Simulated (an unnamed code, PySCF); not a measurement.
C2H10Ge2 at 4 levels of theory: results, times and hardware

C2H10Ge2 (SMILES C[CH2][GeH2][GeH3]) has 14 atoms, and is taken here as neutral and with spin multiplicity 1. A run at the CCSD(T)/def2-SVP level (142 basis functions) finished in 30 s in the unnamed code, on 4 threads of an Arm Neoverse V1.

Neighbour distances include: Ge–Ge 2.44 Å, Ge–C 1.98 Å, C–C 1.53 Å, Ge–H 1.54 to 1.55 Å. Single points, computed with the unnamed code. Each run used 4 threads of an Arm Neoverse V1.

Method   Basis                       Energy (hartree)  Correlation energy (hartree)  Wall time  Notes
MP2      def2-TZVPP (298 functions)  −4233.21056       −0.88972                      7.8 s      20 frozen orbitals
CCSD(T)  def2-SVP (142 functions)    −4232.54547       −0.83932                      30 s       20 frozen orbitals

No cost ratio is given, since the runs differ in settings.

Another geometry was used too. Neighbour distances include: Ge–Ge 2.38 Å, Ge–C 1.98 Å, C–C 1.52 Å, Ge–H 1.50 to 1.51 Å. TDDFT calculation with polarisability, computed with PySCF 2.14.0 (with in-house routines). Settings: def2-SVPD (196 functions); density fitting; PBE0 (6 singlets and 2 triplets). Result: lowest singlet excitation 7.19 eV, HOMO–LUMO gap 8.30 eV.

A busy host probably lengthened the run of PBE0.

Another geometry was used too. Neighbour distances include: Ge–Ge 2.38 Å, Ge–C 1.99 Å, C–C 1.52 Å, Ge–H 1.50 to 1.51 Å. Single point, run with the unnamed code. Settings: def2-SVP (142 functions); no search from other starts. r²SCAN-D4 took 2.0 s on 4 threads of an Arm Neoverse V1. Result: energy −4235.58591 hartree.

The CCSD(T)/def2-SVP run was launched with:
    dft run input.yaml --threads 4 --pin off --max-ram 7830MiB --events-out events.jsonl --progress --plain --runs-dir runs

Times are wall-clock times, each measured once on a shared host, where other jobs can slow it. The unnamed code was a development build of December 2026, and later builds may differ in speed. Unless noted, its times include a search for a lower state from other starts. Results belong to these settings; their convergence is not shown here.
